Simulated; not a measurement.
# Be2H2Cl2: results and run times by method

Be2H2Cl2 has 6 atoms, and is taken here with a charge of −1 and with spin multiplicity 2. A run at the PBE0-D4/def2-TZVPD level (154 basis functions) finished in 27 s, on 4 threads of an Arm Neoverse V1. Every run below took under a minute.

Neighbour distances: Be–Cl 2.00 Å, Be–H 1.34 Å. Single points, computed with an electronic-structure code. Settings: def2-TZVPD (154 functions); unrestricted. Hardware for each run: 4 threads of an Arm Neoverse V1.
- PBE-D4 (no search from other starts; started from an earlier run): 2.8 s; energy −950.80378 hartree
- r²SCAN-D4 (no search from other starts; started from an earlier run): 36 s; energy −951.16481 hartree
- PBE0-D4: 27 s; energy −950.89015 hartree

No ratio to PBE-D4 is drawn for r²SCAN-D4 or PBE0-D4, because of different settings or a start from an earlier run. The highest filled level lies above zero in at least one run, where the extra charge is then held only by the finite basis.

The PBE0-D4 run was launched with `dft run in.yaml --threads 4 --pin off --events-out ev --progress --plain --max-ram 3916MiB`.

Times are wall-clock times, each measured once on a shared host, where other jobs can slow it. The times of the program are those of a development build of December 2026. Unless noted, its times include a search for a lower state from other starts. Results belong to these settings; their convergence is not shown here.
